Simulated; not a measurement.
# What r²SCAN and B3LYP cost for GeHClF4

GeHClF4 has 7 atoms, and is taken here as neutral and with spin multiplicity 1. A geometry optimisation at the B3LYP-D4/def2-SVP level (111 basis functions) took 28 s, on 2 threads of an Arm Neoverse V1. Every run below took under a minute.

Neighbour distances at the start: Ge–F 1.70 to 1.74 Å, Cl–H 1.31 Å. No bond of normal length joins GeF4 and HCl, which come within 2.18 Å. Geometry optimisation, computed with an electronic-structure code. Settings: def2-SVP (111 functions). B3LYP-D4 took 28 s on 2 threads of an Arm Neoverse V1. Result: energy −2936.65733 hartree, dipole 1.08 D.

Neighbour distances at the start: Ge–F 1.70 Å, Cl–H 1.33 Å. No bond of normal length joins GeF4 and HCl, which come within 2.12 Å. Geometry optimisation, computed with an electronic-structure code. Settings: def2-SVP (111 functions). r²SCAN took 17 s on 4 threads of an Arm Neoverse V1. Result: energy −2936.39678 hartree, dipole 1.28 D.

The B3LYP-D4 run was launched with `dft run input.yaml --threads 2 --pin off --max-ram 3072MiB --backend cpu --events-out ev --progress --plain --runs-dir out`.

Times are wall-clock times, each measured once on a host shared with other jobs, which makes it rough. The program was a development build of December 2026, and later builds may differ in speed. Unless noted, its times include a search for a lower state from other starts. The results hold for the settings shown, and need not be converged.
